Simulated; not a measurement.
# CH2F3Te: results and run times by method

CH2F3Te (SMILES F.F[CH+][Te]F) has 7 atoms, and is taken here with a charge of +1 and with spin multiplicity 1. A run at the r²SCAN-D4/def2-SVP level (92 basis functions) took 2.5 s, on 1 thread of an Intel Xeon Platinum 8259CL (Cascade Lake). Every run below took under ten seconds.

Neighbour distances include: Te–F 1.93 Å, C–Te 2.00 Å, C–F 1.28 Å, F–H 0.95 Å. No bond of normal length joins CHF2Te and HF, which come within 2.46 Å. Single points, run with an electronic-structure code. Each one ran with 1 thread of an Intel Xeon Platinum 8259CL (Cascade Lake).

| Method | Basis | Energy (hartree) | HOMO–LUMO gap (eV) | Wall time | Notes |
| --- | --- | --- | --- | --- | --- |
| r²SCAN-D4 | def2-SVP (92 functions) | −606.18935 | 3.00 | 2.5 s | no search from other starts; core potential |
| HF | STO-3G (49 functions) | −6879.46407 | – | 0.89 s |  |

No cost ratio is given, since the runs differ in settings.

The r²SCAN-D4/def2-SVP run was launched with `dft run input.yaml --threads 1 --pin off --max-ram 2610MiB --events-out events.jsonl --progress --plain --runs-dir runs`.

Each time is the wall time of a single run on a shared host, where other jobs can slow it. The program was a development build of December 2026, and later builds may differ in speed. Unless noted, its times include a search for a lower state from other starts. Results belong to these settings; their convergence is not shown here.
